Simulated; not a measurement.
# Cd4SeS3 at 3 levels of theory: results, times and hardware

The system is a periodic cell of composition Cd4SeS3. A relaxation of cell and atoms at the r²SCAN level (16 atoms, 4×4×4 k mesh) finished in 8.5 min, on 8 threads of an Intel Xeon Platinum 8259CL (Cascade Lake). Every run below took under ten minutes.

Starting cell: 16 atoms, space group P1, edges of 7.236, 7.972 and 8.355 Å, angles of 105.2°, 90° and 117°, 25.66 Å³ per atom. Relaxations of cell and atoms, computed with an electronic-structure code. Settings: a 4×4×4 k mesh; no spin polarisation.
- PBE (plane waves to 420 eV with PAW (an earlier set)): 4.1 min on 8 threads of an Arm Neoverse V1; relaxed volume 26.92 Å³/atom, gap 0.93 eV
- PBEsol (plane waves to 420 eV with PAW (an earlier set)): 3.7 min on 8 threads of an Arm Neoverse V1; relaxed volume 25.52 Å³/atom, gap 0.92 eV
- r²SCAN (plane waves to 500 eV with PAW (an earlier set)): 8.5 min on 8 threads of an Intel Xeon Platinum 8259CL (Cascade Lake); relaxed volume 26.23 Å³/atom, gap 1.46 eV

No ratio to PBE is drawn for r²SCAN, since the runs differ in hardware and settings.

The r²SCAN run was launched with `dft run input.yaml --threads 8 --pin off --max-ram 22528MiB --backend cpu --events-out ev --progress --plain --runs-dir out`.

Each time is the wall time of a single run on a host shared with other jobs, which makes it rough. The program was a development build of December 2026, and later builds may differ in speed. Gaps are read on the k mesh, which can miss the band edges. The results hold for the settings shown, and need not be converged.
